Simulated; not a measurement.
# Al48AsHO71 at 2 levels of theory: results, times and hardware

The system is a supercell of composition Al48AsHO71. A run at the HSE06 level (121 atoms, 1×1×1 shifted k mesh) needed 22 s, on one NVIDIA GB200 GPU and 8 threads of an Arm Neoverse V2.

Cell: 121 atoms, edges of 9.548, 9.548 and 13.014 Å, angles of 90°, 90° and 120°, 8.49 Å³ per atom. Single point with forces, populations and analysis of states, run with an electronic-structure code. Settings: plane waves to 420 eV with PAW; a 1×1×1 shifted k mesh; no spin polarisation; symmetry off. HSE06 took 22 s on one NVIDIA GB200 GPU and 8 threads of an Arm Neoverse V2. Result: gap 5.84 eV, largest force 0.454 eV/Å.

Starting cell: 121 atoms, edges of 9.548, 9.548 and 13.014 Å, angles of 90°, 90° and 120°, 8.49 Å³ per atom. Its atoms' positions may differ from those above. Relaxation of the atoms, run with an electronic-structure code. Further output: populations. Settings: plane waves to 420 eV with PAW; a 1×1×1 shifted k mesh; no spin polarisation; symmetry off. PBEsol took 16 s on one NVIDIA GB200 GPU and 8 threads of an Arm Neoverse V2. Result: gap 4.48 eV.

The HSE06 run was launched with `dft run in.yaml --threads 8 --pin off --max-ram 118750MiB --runs-dir r --events-out ev --progress --plain --backend cuda --devices 0, --max-vram 170GiB`.

Each time is the wall time of a single run on a host shared with other jobs, which makes it rough. Other jobs may have used the GPU too. The times of the program are those of a development build of December 2026. Gaps lie between the cell's highest filled and lowest empty level on the k mesh. The 1×1×1 mesh is coarse, and a denser one would cost more. Results belong to these settings; their convergence is not shown here.
